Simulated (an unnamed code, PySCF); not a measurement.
# C2H9FSi2: results and run times by method

C2H9FSi2 (SMILES C[Si](C)(F)[SiH3]) has 14 atoms, and is taken here as neutral and with spin multiplicity 1. A run at the CCSD(T)/def2-SVP level (123 basis functions) needed 25 s in the unnamed code, on 2 threads of an AMD EPYC 7R43 (Zen 3).

Neighbour distances include: Si–Si 2.35 Å, Si–F 1.64 Å, Si–C 1.87 Å, Si–H 1.50 Å. Single points, computed with the unnamed code. Each one ran with 2 threads of an AMD EPYC 7R43 (Zen 3).
- MP2 (def2-TZVPP, 303 functions; 13 frozen orbitals): 17 s; energy −759.32199 hartree, correlation energy −0.85752 hartree
- CCSD(T) (def2-SVP, 123 functions; 13 frozen orbitals): 25 s; energy −758.79877 hartree, correlation energy −0.76140 hartree

No cost ratio is given, since the runs differ in settings.

Another geometry was used too. Neighbour distances include: Si–Si 2.31 Å, Si–F 1.63 Å, Si–C 1.90 Å, Si–H 1.47 Å. NMR calculation with field gradients, computed with PySCF 2.14.0 (with in-house routines). Settings: pcSseg-1 (144 functions); density fitting; PBE0. Result: mean C shielding 182.5 ppm, mean H shielding 30.32 ppm, HOMO–LUMO gap 8.19 eV.

Neighbour distances include: Si–Si 2.31 Å, Si–F 1.63 Å, Si–C 1.90 Å, Si–H 1.47 Å. Single point, computed with the unnamed code. Settings: def2-SVP (123 functions); no search from other starts. r²SCAN-D4 took 3.6 s on 2 threads of an AMD EPYC 7R43 (Zen 3). Result: energy −760.06251 hartree, HOMO–LUMO gap 6.68 eV.

The CCSD(T)/def2-SVP run was launched with `dft run input.yaml --threads 2 --pin off --max-ram 5220MiB --events-out events.jsonl --progress --plain --runs-dir runs`.

Times are wall-clock times, each measured once on a host shared with other jobs, which makes it rough. The times of the unnamed code are those of a development build of December 2026. Unless noted, its times include a search for a lower state from other starts. Results belong to these settings; their convergence is not shown here.
